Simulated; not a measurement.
# What PBE and HSE06 cost for SrRh2

The system is a crystal of composition SrRh2. A run at the HSE06 level (6 atoms, 6×6×6 k mesh) finished in 50 s, on 4 threads of an Intel Xeon 6975P-C (Granite Rapids). Every run below took under five minutes.

Cell: 6 atoms, space group Fd-3m, edges of 5.482 Å, angles of 60°, 19.41 Å³ per atom. Single points with forces and stress, computed with an electronic-structure code. Settings: a 6×6×6 k mesh; no spin polarisation. Each one ran with 4 threads of an Intel Xeon 6975P-C (Granite Rapids).
- PBE (plane waves to 420 eV with PAW): 0.83 s; no gap, pressure 0.0 GPa
- r²SCAN (plane waves to 500 eV with PAW; also populations and fields on a grid): 2.3 s; no gap, pressure −2.7 GPa
- HSE06 (plane waves to 420 eV with PAW; also populations and fields on a grid): 50 s; no gap, pressure −3.4 GPa

No ratio to PBE is drawn for r²SCAN or HSE06, since the runs differ in settings.

Starting cell: 6 atoms, space group Fd-3m, edges of 5.441 Å, angles of 60°, 18.99 Å³ per atom. Relaxations of cell and atoms, computed with an electronic-structure code. Further output: fields on a grid. Settings: an 8×8×8 k mesh; no spin polarisation.
- PBE (plane waves to 420 eV with PAW): 73 s on 1 thread of an Intel Xeon at 2.7 GHz; relaxed volume 19.41 Å³/atom, no gap
- r²SCAN (plane waves to 500 eV with PAW): 59 s on 1 thread of an Intel Xeon 6975P-C (Granite Rapids); relaxed volume 18.95 Å³/atom, no gap

No cost ratio is given, since the runs differ in hardware and settings.

The HSE06 run was launched with `dft run input.yaml --threads 4 --pin off --max-ram 7168MiB --backend cpu --events-out ev --progress --plain --runs-dir out`.

Each time is the wall time of a single run on a host shared with other jobs, which makes it rough. The program was a development build of December 2026, and later builds may differ in speed. The results hold for the settings shown, and need not be converged.
